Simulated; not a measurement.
Si3H7SBr at 3 levels of theory: results, times and hardware

Si3H7SBr (SMILES S[SiH2][SiH2][SiH2]Br) has 12 atoms, and is taken here as neutral and with spin multiplicity 1. A run at the CCSD(T)/def2-SVP level (139 basis functions) took 14 s, on 2 threads of an Intel Xeon 6975P-C (Granite Rapids). Every run below took under a minute.

Neighbour distances include: Si–Br 2.26 Å, Si–S 2.17 Å, Si–Si 2.35 Å, S–H 1.36 Å. Single points, run with an electronic-structure code. Each one ran with 2 threads of an Intel Xeon 6975P-C (Granite Rapids).

Method   Basis                       Energy (hartree)  Correlation energy (hartree)  Wall time  Notes
MP2      def2-TZVPP (314 functions)  −3841.76539       −0.82559                      9.3 s      29 frozen orbitals
CCSD(T)  def2-SVP (139 functions)    −3840.92812       −0.75217                      14 s       29 frozen orbitals

No ratio is drawn from the two times, since the runs differ in settings.

Another geometry was used too. Neighbour distances include: Si–Br 2.24 Å, Si–S 2.17 Å, Si–Si 2.32 Å, S–H 1.32 Å. Single point, computed with an electronic-structure code. Settings: def2-SVP (139 functions); no search from other starts. r²SCAN-D4 took 1.7 s on 2 threads of an Intel Xeon 6975P-C (Granite Rapids). Result: energy −3844.27338 hartree, HOMO–LUMO gap 4.81 eV.

The CCSD(T)/def2-SVP run was launched with:
    dft run input.yaml --threads 2 --pin off --max-ram 5220MiB --events-out events.jsonl --progress --plain --runs-dir runs

Times are wall-clock times, each measured once on a shared host, where other jobs can slow it. The times of the program are those of a development build of December 2026. Unless noted, its times include a search for a lower state from other starts. The results hold for the settings shown, and need not be converged.
